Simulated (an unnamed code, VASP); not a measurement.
# Timings for Ba2Pt2PdF2: PBE and r²SCAN

The system is a crystal of composition Ba2Pt2PdF2. A run at the r²SCAN level (7 atoms, 8×8×8 k mesh) finished in 21 min in VASP, with 1 MPI rank on an AMD EPYC (Zen 5).

Starting cell: 7 atoms, space group I4/mmm, edges of 4.357, 4.357 and 8.008 Å, angles of 74.2°, 74.2° and 90°, 20.05 Å³ per atom. Relaxation of cell and atoms, run with the unnamed code. Further output: DOS, Bader charges, populations and fields on a grid. Settings: plane waves to 420 eV with PAW; a 6×6×6 k mesh; no spin polarisation; started from an earlier run; PBE. Result: relaxed volume 25.00 Å³/atom, no gap.

Another cell: 7 atoms, space group I4/mmm, edges of 4.307, 4.307 and 7.915 Å, angles of 74.2°, 74.2° and 90°, 19.36 Å³ per atom. Single point with forces and stress, run with VASP 6.6.1. Settings: plane waves to 660 eV with PAW (Ba_sv, F, Pd, Pt); an 8×8×8 k mesh; no spin polarisation. r²SCAN took 21 min with 1 MPI rank on an AMD EPYC (Zen 5). Result: no gap, pressure 43.5 GPa, largest force 5.252 eV/Å.

The forces show that the atoms are well away from equilibrium. The time of r²SCAN includes a first step with PBE, which took 5.9 min.

Each step of the r²SCAN run was launched with `mpirun -np 1 vasp_std > vasp.out`.

Times are wall-clock times, each measured once on a host shared with other jobs, which makes it rough. Results belong to these settings; their convergence is not shown here.
